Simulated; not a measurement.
# How long does CCSD(T) take for C4H4ClFN2?

C4H4ClFN2 (SMILES Cn1cc(F)nc1Cl) has 12 atoms, and is taken here as neutral and with spin multiplicity 1. A run at the CCSD(T)/def2-SVP level (136 basis functions) needed 26 s, on 4 threads of an Arm Neoverse V1.

Neighbour distances include: C–Cl 1.71 Å, C–F 1.32 Å, C–N 1.31 to 1.44 Å, C–C 1.37 Å. Single points, run with an electronic-structure code. Each run used 4 threads of an Arm Neoverse V1.
- MP2 (def2-TZVPP, 315 functions; 12 frozen orbitals): 7.5 s; energy −823.23815 hartree, correlation energy −1.47460 hartree
- CCSD(T) (def2-SVP, 136 functions; 12 frozen orbitals): 26 s; energy −822.43517 hartree, correlation energy −1.24907 hartree

No cost ratio is given, since the runs differ in settings.

Another geometry was used too. Neighbour distances include: C–Cl 1.69 Å, C–F 1.33 Å, C–N 1.31 to 1.44 Å, C–C 1.37 Å. Single point, computed with an electronic-structure code. Settings: def2-SVP (136 functions); no search from other starts. r²SCAN-D4 took 1.8 s on 4 threads of an Arm Neoverse V1. Result: energy −823.73239 hartree.

The CCSD(T)/def2-SVP run was launched with `dft run input.yaml --threads 4 --pin off --max-ram 7830MiB --events-out events.jsonl --progress --plain --runs-dir runs`.

Times are wall-clock times, each measured once on a host shared with other jobs, which makes it rough. The program was a development build of December 2026, and later builds may differ in speed. Unless noted, its times include a search for a lower state from other starts. The results hold for the settings shown, and need not be converged.
